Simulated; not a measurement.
The cost of calculations on C6H14N2Sn

C6H14N2Sn has 23 atoms, and is taken here as neutral and with spin multiplicity 1. A run at the MP2/def2-SVP level (208 basis functions) needed 6.5 s, on 4 threads of an Arm Neoverse V2, building on an earlier run. Every run below took under a minute.

Neighbour distances include: Sn–N 2.06 Å, Sn–C 2.14 Å, C–N 1.45 Å, C–C 1.34 Å. Single points, run with an electronic-structure code. Settings: no search from other starts. Each one ran with 4 threads of an Arm Neoverse V2.

Method     Basis                      Energy (hartree)  Correlation energy (hartree)  HOMO–LUMO gap (eV)  Dipole (D)  Wall time  Notes
LDA        def2-TZVP (382 functions)  −557.45602        –                             3.08                –           4.2 s      core potential; started from an earlier run
PBE-D4     def2-TZVP (382 functions)  −560.48469        –                             3.18                –           6.0 s      core potential; started from an earlier run
r²SCAN-D4  def2-TZVP (382 functions)  −560.80436        –                             3.60                0.43        15 s       core potential; started from an earlier run; also forces
HF         STO-3G (81 functions)      −6303.31653       –                             14.71               –           0.80 s
HSE06-D4   def2-TZVP (382 functions)  −560.50617        –                             4.66                –           15 s       core potential; started from an earlier run
PBE0-D4    def2-TZVP (382 functions)  −560.52906        –                             5.44                –           12 s       core potential; started from an earlier run
MP2        def2-SVP (208 functions)   −558.54383        −1.27831                      –                   –           6.5 s      12 frozen orbitals; core potential; started from an earlier run

No ratio to PBE-D4/def2-TZVP is drawn for the higher levels, because of different settings or a start from an earlier run.

The MP2/def2-SVP run was launched with:
    dft run in.yaml --threads 4 --pin off --events-out ev --progress --plain --max-ram 6963MiB

Times are wall-clock times, each measured once on a shared host, where other jobs can slow it. The times of the program are those of a development build of December 2026. Results belong to these settings; their convergence is not shown here.
